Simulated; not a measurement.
# The cost of calculations on C28H24N6S6Si2

C28H24N6S6Si2 (SMILES C[Si](C)(C)C#Cc1cnc(-c2cnc(-c3cnc(-c4cnc(-c5cnc(-c6cnc(C#C[Si](C)(C)C)s6)s5)s4)s3)s2)s1) has 66 atoms, and is taken here as neutral and with spin multiplicity 1. A run at the PBE0-D4/def2-SVP level (740 basis functions) needed 9.5 s, on one NVIDIA H100 GPU and 4 threads of an AMD EPYC 7R13 (Zen 3), building on an earlier run. Every run below took under a minute.

Neighbour distances include: C–S 1.74 to 1.78 Å, Si–C 1.85 to 1.89 Å, C–N 1.32 to 1.35 Å, C–C 1.24 to 1.44 Å. Single points, run with an electronic-structure code. Settings: def2-SVP (740 functions); no search from other starts; density fitting; started from an earlier run. Each run used one NVIDIA H100 GPU and 4 threads of an AMD EPYC 7R13 (Zen 3).
- PBE-D4 (also forces): 10 s; energy −4373.21116 hartree, HOMO–LUMO gap 1.55 eV, dipole 4.06 D
- r²SCAN-D4: 11 s; energy −4375.16442 hartree, HOMO–LUMO gap 1.67 eV
- PBE0-D4: 9.5 s; energy −4373.50177 hartree, HOMO–LUMO gap 2.82 eV

No ratio to PBE-D4 is drawn for r²SCAN-D4 or PBE0-D4, since the runs differ in settings.

The PBE0-D4 run was launched with `dft run in.yaml --threads 4 --pin off --events-out ev --progress --plain --max-ram 66560MiB --backend cuda --devices 0, --max-vram 37GiB`.

Each time is the wall time of a single run on a shared host, where other jobs can slow it. Other jobs may have used the GPU too. The program was a development build of December 2026, and later builds may differ in speed. Results belong to these settings; their convergence is not shown here.
